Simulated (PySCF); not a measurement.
# C7H4ClFO at 4 levels of theory: results, times and hardware

C7H4ClFO (SMILES O=C(Cl)c1cccc(F)c1) has 14 atoms, and is taken here as neutral and with spin multiplicity 1. An NMR calculation at the PBE0/pcSseg-2 level (423 basis functions) needed 4.0 min in PySCF, on 2 threads of an Intel Xeon at 2.5 GHz. Every run below took under ten minutes.

Neighbour distances include: C–Cl 1.78 Å, C–F 1.34 Å, C–O 1.18 Å, C–C 1.38 to 1.48 Å. NMR calculations, run with PySCF 2.14.0 (with in-house routines). Settings: pcSseg-2 (423 functions); density fitting. Hardware for each run: 2 threads of an Intel Xeon at 2.5 GHz.

| Method | Mean C shielding (ppm) | Mean H shielding (ppm) | HOMO–LUMO gap (eV) | Wall time | Notes |
| --- | --- | --- | --- | --- | --- |
| KT3 | 46.0 | 23.90 | 3.65 | 3.9 min |  |
| B97-2 | 39.6 | 23.66 | 5.20 | 3.9 min |  |
| PBE0 | 37.4 | 23.48 | 5.48 | 4.0 min | also field gradients and fields on a grid |
| ωB97X-D | 36.0 | 23.57 | 8.95 | 4.9 min |  |

At the same numerical settings on the same kind of machine, ωB97X-D took about 1.3 times as long as KT3. No ratio to KT3 is drawn for PBE0, since the runs differ in settings.

Times are wall-clock times, each measured once on a host shared with other jobs, which makes it rough. The results hold for the settings shown, and need not be converged.
